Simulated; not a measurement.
# Timings for SnSiH2O2: r²SCAN and PBE0

SnSiH2O2 has 6 atoms, and is taken here as neutral and with spin multiplicity 3, which need not be its ground state. A run at the PBE0/def2-TZVPD level (197 basis functions) needed 17 s, on 2 threads of an Intel Xeon Platinum 8259CL (Cascade Lake). Every run below took under a minute.

Neighbour distances: Sn–Si 2.73 Å, Sn–O 2.05 Å, Si–O 1.68 Å, Si–H 1.49 Å. Single point, computed with an electronic-structure code. Settings: def2-TZVPD (197 functions); unrestricted; core potential. PBE0 took 17 s on 2 threads of an Intel Xeon Platinum 8259CL (Cascade Lake). Result: energy −655.24946 hartree.

Another geometry was used too. Neighbour distances: Sn–Si 2.76 Å, Sn–O 2.08 Å, Si–O 1.66 Å, Si–H 1.45 Å. Single point, run with an electronic-structure code. Settings: def2-SVP (82 functions); unrestricted; no search from other starts; core potential. r²SCAN-D4 took 5.1 s on 2 threads of an Intel Xeon Platinum 8259CL (Cascade Lake). Result: energy −655.19708 hartree.

The PBE0/def2-TZVPD run was launched with `dft run input.yaml --threads 2 --pin off --max-ram 4350MiB --events-out events.jsonl --progress --plain --runs-dir runs`.

Times are wall-clock times, each measured once on a shared host, where other jobs can slow it. The program was a development build of December 2026, and later builds may differ in speed. Unless noted, its times include a search for a lower state from other starts. The results hold for the settings shown, and need not be converged.
